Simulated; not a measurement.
# Ge2SiH3Cl: results and run times by method

Ge2SiH3Cl has 7 atoms, and is taken here as neutral and with spin multiplicity 1. A run at the r²SCAN-D4/def2-SVP level (115 basis functions) took 1.9 s, on 2 threads of an Intel Xeon 6975P-C (Granite Rapids).

Neighbour distances include: Ge–Ge 2.51 Å, Ge–Cl 2.53 Å, Ge–Si 2.35 Å, Si–Cl 2.22 Å. Single points, computed with an electronic-structure code. Each run used 2 threads of an Intel Xeon 6975P-C (Granite Rapids).

| Method | Basis | Energy (hartree) | HOMO–LUMO gap (eV) | Wall time | Notes |
| --- | --- | --- | --- | --- | --- |
| r²SCAN-D4 | def2-SVP (115 functions) | −4904.66972 | 1.59 | 1.9 s | no search from other starts |
| HF | STO-3G (57 functions) | −4845.38167 | – | 0.44 s |  |

No ratio is drawn from the two times, since the runs differ in settings.

The r²SCAN-D4/def2-SVP run was launched with `dft run input.yaml --threads 2 --pin off --max-ram 4350MiB --events-out events.jsonl --progress --plain --runs-dir runs`.

Times are wall-clock times, each measured once on a shared host, where other jobs can slow it. The times of the program are those of a development build of December 2026. Unless noted, its times include a search for a lower state from other starts. Results belong to these settings; their convergence is not shown here.
